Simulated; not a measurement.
# How long does CCSD(T) take for C2H3BGa?

C2H3BGa (SMILES C#C[BH][GaH+]) has 7 atoms, and is taken here with a charge of +1 and with spin multiplicity 1. A run at the CCSD(T)/def2-TZVP level (159 basis functions) needed 26 s, on 2 threads of an Intel Xeon Platinum 8259CL (Cascade Lake).

Neighbour distances include: Ga–B 2.19 Å, C–C 1.22 Å, B–C 1.46 Å, Ga–H 1.64 Å. Single points, run with an electronic-structure code. Each run used 2 threads of an Intel Xeon Platinum 8259CL (Cascade Lake).
- r²SCAN-D4 (def2-SVP, 89 functions; no search from other starts): 1.4 s; energy −2026.94106 hartree
- HF (STO-3G, 36 functions): 0.44 s; energy −2001.47788 hartree

No cost ratio is given, since the runs differ in settings.

Another geometry was used too. Neighbour distances include: Ga–B 2.11 Å, C–C 1.24 Å, B–C 1.48 Å, Ga–H 1.57 Å. Single point, computed with an electronic-structure code. Settings: def2-TZVP (159 functions). CCSD(T) (12 frozen orbitals) took 26 s on 2 threads of an Intel Xeon Platinum 8259CL (Cascade Lake). Result: energy −2025.74344 hartree, correlation energy −0.62939 hartree.

The CCSD(T)/def2-TZVP run was launched with `dft run input.yaml --threads 2 --pin off --max-ram 4350MiB --events-out events.jsonl --progress --plain --runs-dir runs`.

Times are wall-clock times, each measured once on a shared host, where other jobs can slow it. The program was a development build of December 2026, and later builds may differ in speed. Unless noted, its times include a search for a lower state from other starts. Results belong to these settings; their convergence is not shown here.
